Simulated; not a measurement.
# C4H3F3N2 at 3 levels of theory: results, times and hardware

C4H3F3N2 (SMILES FC(F)(F)c1cnc[nH]1) has 12 atoms, and is taken here as neutral and with spin multiplicity 1. A run at the CCSD(T)/def2-SVP level (141 basis functions) needed 84 s, on 2 threads of an Arm Neoverse V1. Every run below took under five minutes.

Neighbour distances include: C–F 1.35 to 1.36 Å, C–N 1.32 to 1.38 Å, C–C 1.39 to 1.49 Å, N–H 1.02 Å. Single points, run with an electronic-structure code. Hardware for each run: 2 threads of an Arm Neoverse V1.

| Method | Basis | Energy (hartree) | Correlation energy (hartree) | Wall time | Notes |
| --- | --- | --- | --- | --- | --- |
| MP2 | def2-TZVPP (321 functions) | −562.43079 | −1.77000 | 19 s | 9 frozen orbitals |
| CCSD(T) | def2-SVP (141 functions) | −561.45776 | −1.46579 | 84 s | 9 frozen orbitals |

No ratio is drawn from the two times, since the runs differ in settings.

Another geometry was used too. Neighbour distances include: C–F 1.34 to 1.35 Å, C–N 1.30 to 1.37 Å, C–C 1.37 to 1.48 Å, N–H 1.01 Å. Single point, computed with an electronic-structure code. Settings: def2-SVP (141 functions); no search from other starts. r²SCAN-D4 took 3.3 s on 4 threads of an Arm Neoverse N1. Result: energy −562.57876 hartree.

The CCSD(T)/def2-SVP run was launched with `dft run input.yaml --threads 2 --pin off --max-ram 5220MiB --events-out events.jsonl --progress --plain --runs-dir runs`.

Each time is the wall time of a single run on a shared host, where other jobs can slow it. The program was a development build of December 2026, and later builds may differ in speed. Unless noted, its times include a search for a lower state from other starts. The results hold for the settings shown, and need not be converged.
